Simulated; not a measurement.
# NaSnNH4: results and run times by method

NaSnNH4 has 7 atoms, and is taken here as neutral and with spin multiplicity 1. A run at the CCSD(T)/def2-TZVPP level (169 basis functions) took 73 s, on 2 threads of an Intel Xeon Platinum 8259CL (Cascade Lake). Every run below took under five minutes.

Neighbour distances: Na–Sn 3.07 Å, Sn–N 2.44 Å, Sn–H 1.79 Å, N–H 1.01 Å. Single points, run with an electronic-structure code. Settings: def2-TZVPP (169 functions); core potential. Each run used 2 threads of an Intel Xeon Platinum 8259CL (Cascade Lake).

| Method | Energy (hartree) | Correlation energy (hartree) | HOMO–LUMO gap (eV) | Wall time | Notes |
| --- | --- | --- | --- | --- | --- |
| PBE-D4 | −433.59253 | – | – | 3.2 s |  |
| r²SCAN-D4 | −433.78996 | – | – | 4.0 s |  |
| B3LYP-D4 | −433.88046 | – | – | 4.6 s |  |
| PBE0-D4 | −433.61614 | – | 2.41 | 4.4 s |  |
| ωB97M-V | −433.67597 | – | – | 14 s |  |
| CCSD(T) | −432.76810 | −0.76979 | – | 73 s | 6 frozen orbitals |

On like hardware and at like settings, r²SCAN-D4 took about 1.3 times as long as PBE-D4, ωB97M-V about 4.3 times and CCSD(T) about 23 times.

The CCSD(T) run was launched with `dft run in.yaml --threads 2 --pin off --events-out ev --progress --plain --max-ram 4352MiB`.

Times are wall-clock times, each measured once on a host shared with other jobs, which makes it rough. The program was a development build of December 2026, and later builds may differ in speed. Unless noted, its times include a search for a lower state from other starts. The results hold for the settings shown, and need not be converged.
